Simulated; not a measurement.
# The cost of calculations on CH7GaOSi

CH7GaOSi has 11 atoms, and is taken here as neutral and with spin multiplicity 1. A run at the CCSD(T)/def2-TZVPP level (250 basis functions) finished in 2.9 min, on 4 threads of an Arm Neoverse V1.

Neighbour distances include: Ga–Si 2.42 Å, Ga–O 2.22 Å, Si–C 1.92 Å, C–O 1.46 Å. Single points, run with an electronic-structure code. Each run used 4 threads of an Arm Neoverse V1.

| Method | Basis | Energy (hartree) | Correlation energy (hartree) | HOMO–LUMO gap (eV) | Dipole (D) | Wall time | Notes |
| --- | --- | --- | --- | --- | --- | --- | --- |
| LDA | def2-TZVPP (250 functions) | −2326.78377 | – | 4.14 | – | 1.4 s |  |
| revPBE-D4 | def2-TZVPP (250 functions) | −2331.70519 | – | 4.31 | – | 2.3 s |  |
| B97M-V | def2-TZVPP (250 functions) | −2331.45851 | – | 4.69 | – | 11 s |  |
| r²SCAN-D4 | def2-TZVPP (250 functions) | −2331.82154 | – | 4.85 | 3.04 | 6.0 s | also forces |
| HSE06-D4 | def2-TZVPP (250 functions) | −2331.40575 | – | 5.36 | – | 3.8 s |  |
| LC-ωPBE | def2-TZVPP (250 functions) | −2331.51614 | – | 10.75 | – | 3.1 s |  |
| PBE0-D4 | def2-TZVPP (250 functions) | −2331.41993 | – | 6.12 | – | 3.5 s |  |
| B2PLYP | def2-TZVPP (250 functions) | −2331.34092 | – | – | – | 6.0 s | 16 frozen orbitals |
| MP2 | def2-QZVPP (483 functions) | −2330.14017 | −1.06659 | – | – | 26 s | 16 frozen orbitals |
| RPA@PBE | def2-TZVPP (250 functions) | −2330.24848 | −1.29994 | – | – | 5.5 s | 16 frozen orbitals |
| CCSD(T) | def2-TZVPP (250 functions) | −2329.86818 | −0.84910 | – | – | 2.9 min | 16 frozen orbitals |

With matching settings and hardware, B2PLYP/def2-TZVPP took about 4.3 times as long as LDA/def2-TZVPP, RPA@PBE/def2-TZVPP about 3.9 times and CCSD(T)/def2-TZVPP about 130 times. No ratio to LDA/def2-TZVPP is drawn for r²SCAN-D4/def2-TZVPP or MP2/def2-QZVPP, since the runs differ in settings.

The CCSD(T)/def2-TZVPP run was launched with `dft run in.yaml --threads 4 --pin off --events-out ev --progress --plain --max-ram 10444MiB`.

Each time is the wall time of a single run on a shared host, where other jobs can slow it. The program was a development build of December 2026, and later builds may differ in speed. Unless noted, its times include a search for a lower state from other starts. Results belong to these settings; their convergence is not shown here.
